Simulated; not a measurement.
# How long does r²SCAN take for SrCl2?

The system is a crystal of composition SrCl2. A run at the r²SCAN level (6 atoms, 6×6×6 k mesh) took 19 s, on 2 threads of an Arm Neoverse V1. Every run below took under a minute.

Cell: 6 atoms, space group I4_1/amd, edges of 8.030 Å, angles of 138.6°, 138.6° and 59.9°, 37.32 Å³ per atom. Single points with forces, stress and bands on a path, computed with an electronic-structure code. Settings: a 6×6×6 k mesh; no spin polarisation. Each one ran with 2 threads of an Arm Neoverse V1.
- PBE (plane waves to 420 eV with PAW): 8.9 s; gap 5.51 eV, pressure 0.4 GPa
- r²SCAN (plane waves to 500 eV with PAW): 19 s; gap 6.17 eV, pressure 0.0 GPa

No ratio is drawn from the two times, since the runs differ in settings.

The r²SCAN run was launched with `dft run input.yaml --threads 2 --pin off --max-ram 3686MiB --backend cpu --events-out ev --progress --plain --runs-dir out`.

Times are wall-clock times, each measured once on a host shared with other jobs, which makes it rough. The program was a development build of December 2026, and later builds may differ in speed. Gaps are read on the k mesh, which can miss the band edges. Results belong to these settings; their convergence is not shown here.
